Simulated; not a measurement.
# The cost of calculations on B4P3

B4P3 has 7 atoms, and is taken here with a charge of −1 and with spin multiplicity 3, which need not be its ground state. A run at the PBE0-D4/def2-TZVPD level (277 basis functions) took 6.0 s, on 4 threads of an AMD EPYC 9R45 (Zen 5). Every run below took under a minute.

Neighbour distances: B–P 1.76 to 1.92 Å, B–B 1.60 to 1.84 Å. Single points, run with an electronic-structure code. Settings: def2-TZVPD (277 functions); unrestricted; no search from other starts. Hardware for each run: 4 threads of an AMD EPYC 9R45 (Zen 5).

| Method | Energy (hartree) | Wall time | Notes |
| --- | --- | --- | --- |
| PBE-D4 | −1122.94111 | 2.9 s | started from an earlier run |
| CAM-B3LYP-D4 | −1123.46522 | 18 s | started from an earlier run |
| PBE0-D4 | −1123.03181 | 6.0 s |  |

No ratio to PBE-D4 is drawn for CAM-B3LYP-D4 or PBE0-D4, because of different settings or a start from an earlier run. The highest filled level lies above zero in at least one run, where the extra charge is then held only by the finite basis.

The PBE0-D4 run was launched with `dft run in.yaml --threads 4 --pin off --events-out ev --progress --plain --max-ram 4787MiB`.

Times are wall-clock times, each measured once on a host shared with other jobs, which makes it rough. The program was a development build of December 2026, and later builds may differ in speed. The results hold for the settings shown, and need not be converged.
